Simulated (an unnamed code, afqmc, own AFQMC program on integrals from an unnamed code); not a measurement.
# GeSiH5 at 13 levels of theory: results, times and hardware

GeSiH5 has 7 atoms, and is taken here as neutral and with spin multiplicity 2. A run at the CCSD(T)/def2-QZVPP level (309 basis functions) finished in 59 s in the unnamed code, on one NVIDIA H100 GPU and 1 thread of an AMD EPYC 7R13 (Zen 3).

Neighbour distances: Ge–H 1.53 Å, Si–H 1.44 to 1.53 Å. No bond of normal length joins GeH3 and SiH2, which come within 1.92 Å. The geometry need not be a minimum. Single points, computed with the unnamed code.

| Method | Basis | Energy (hartree) | Correlation energy (hartree) | Wall time | Hardware | Notes |
| --- | --- | --- | --- | --- | --- | --- |
| PBE | cc-pVDZ (70 functions) | −2368.83614 | – | 9.5 s | 1 thread, AMD EPYC 7R13 (Zen 3) | unrestricted |
| revPBE | cc-pVDZ (70 functions) | −2369.09732 | – | 10 s | 1 thread, AMD EPYC 7R13 (Zen 3) | unrestricted |
| r²SCAN | cc-pVDZ (70 functions) | −2369.26921 | – | 22 s | 1 thread, AMD EPYC 7R13 (Zen 3) | unrestricted |
| HF | cc-pVDZ (70 functions) | −2367.02262 | – | 6.0 s | 1 thread, AMD EPYC 7R13 (Zen 3) | unrestricted |
| B3LYP | cc-pVDZ (70 functions) | −2369.38444 | – | 12 s | 1 thread, AMD EPYC 7R13 (Zen 3) | unrestricted |
| PBE0 | cc-pVDZ (70 functions) | −2368.91981 | – | 11 s | 1 thread, AMD EPYC 7R13 (Zen 3) | unrestricted |
| ωB97M-V | cc-pVDZ (70 functions) | −2369.13931 | – | 19 s | 1 thread, AMD EPYC 7R13 (Zen 3) | unrestricted |
| B2PLYP | cc-pVDZ (70 functions) | −2368.74872 | – | 6.0 s | 1 thread, AMD EPYC 7R13 (Zen 3) | 19 frozen orbitals; unrestricted |
| RPA@PBE | cc-pVDZ (70 functions) | −2367.40746 | −0.42571 | 13 s | 1 thread, AMD EPYC 7R13 (Zen 3) | 19 frozen orbitals; unrestricted |
| SC-NEVPT2(3,3) | cc-pVDZ (70 functions) | −2367.22172 | – | 6.0 s | 1 thread, AMD EPYC 7R13 (Zen 3) | frozen core; restricted open-shell |
| CCSD(T) | cc-pVDZ (70 functions) | −2367.27262 | −0.25498 | 34 s | 1 thread, AMD EPYC 7R13 (Zen 3) | 19 frozen orbitals; unrestricted |
| CCSD(T) | def2-QZVPP (309 functions) | −2367.42739 | −0.31340 | 59 s | 1 × NVIDIA H100 + 1 thread, AMD EPYC 7R13 (Zen 3) | 19 frozen orbitals; unrestricted |
| CCSDT(Q) | cc-pVDZ (70 functions) | −2367.27538 | −0.25773 | 8.0 s | 1 × NVIDIA H100 + 1 thread, AMD EPYC 7R13 (Zen 3) | 19 frozen orbitals; unrestricted |

No ratio to PBE/cc-pVDZ is drawn for the higher levels, because of different hardware or settings or searches for a lower state. Some correlated runs don't start from the lowest Hartree–Fock determinant. ⟨S²⟩ of the unrestricted determinant reaches 1.28, against 0.75 for a pure spin state. CCSDT(Q)/cc-pVDZ lies 2.76 millihartree below CCSD(T)/cc-pVDZ. The T1 diagnostic reaches 0.059, so coupled cluster is less dependable here than usual.

The geometry is the same as above. Single point, run with afqmc (an in-house AFQMC program). Settings: cc-pVDZ (70 functions); unrestricted; 13 correlated electrons; integrals made beforehand; AFQMC/HF (phaseless, with the HF trial state; statistical error 0.76 millihartree) on one NVIDIA H100 GPU and 2 threads of an AMD EPYC 7R13 (Zen 3). Result: energy −2367.27242 hartree.

The CCSD(T)/def2-QZVPP run was launched with `dft run in.yaml --threads 1 --pin off --events-out ev --progress --plain --max-ram 16896MiB --backend cuda --devices 0, --max-vram 18GiB`.

Times are wall-clock times, each measured once on a host shared with other jobs, which makes it rough. Other jobs may have used the GPU too. The unnamed code was a development build of December 2026, and later builds may differ in speed. Unless noted, its times include a search for a lower state from other starts. The results hold for the settings shown, and need not be converged.
